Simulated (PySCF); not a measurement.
# C8H9F at 2 levels of theory: results, times and hardware

C8H9F (SMILES C=CC1C=CC2CC12F) has 18 atoms, and is taken here as neutral and with spin multiplicity 1. An NMR calculation at the B3LYP/6-311G** level (216 basis functions) took 63 s in PySCF, on 1 thread of an Arm Neoverse V1.

Neighbour distances: C–F 1.36 Å, C–C 1.32 to 1.52 Å, C–H 1.08 to 1.10 Å. NMR calculations with field gradients, computed with PySCF 2.14.0 (with in-house routines). Settings: density fitting. Each run used 1 thread of an Arm Neoverse V1.
- B3LYP (6-311G**, 216 functions): 63 s; mean C shielding 90.5 ppm, mean H shielding 28.20 ppm, HOMO–LUMO gap 6.41 eV
- PBE0 (pcSseg-1, 198 functions): 31 s; mean C shielding 91.5 ppm, mean H shielding 27.65 ppm, HOMO–LUMO gap 6.83 eV

No cost ratio is given, since the runs differ in settings.

Times are wall-clock times, each measured once on a host shared with other jobs, which makes it rough. The results hold for the settings shown, and need not be converged.
